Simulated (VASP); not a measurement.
# How long does r²SCAN take for BaZrO3?

The system is a periodic cell of composition BaZrO3. A run at the r²SCAN level (5 atoms, 3×3×3 k mesh) took 46 s in VASP, with 1 MPI rank on an Intel Xeon.

Cell: 5 atoms, edges of 4.190 Å, angles of 90°, 14.71 Å³ per atom. Single points with forces, stress and fields on a grid, computed with VASP 6.6.1. Settings: a 3×3×3 k mesh; no spin polarisation.
- PBE (plane waves to 600 eV with PAW (Ba_sv, O, Zr_sv)): 30 s with 1 MPI rank on an AMD EPYC 7R43 (Zen 3); gap 3.38 eV, pressure 5.3 GPa, largest force 0.252 eV/Å
- r²SCAN (plane waves to 660 eV with PAW (Ba_sv, O, Zr_sv)): 46 s with 1 MPI rank on an Intel Xeon; gap 3.92 eV, pressure 2.9 GPa, largest force 0.257 eV/Å

No ratio is drawn from the two times, since the runs differ in hardware and settings. The time of r²SCAN includes a first step with PBE, which took 12 s.

Each step of the r²SCAN run was launched with `mpirun -np 1 vasp_std > vasp.out`.

Each time is the wall time of a single run on a host shared with other jobs, which makes it rough. Gaps are read on the k mesh, which can miss the band edges. Results belong to these settings; their convergence is not shown here.
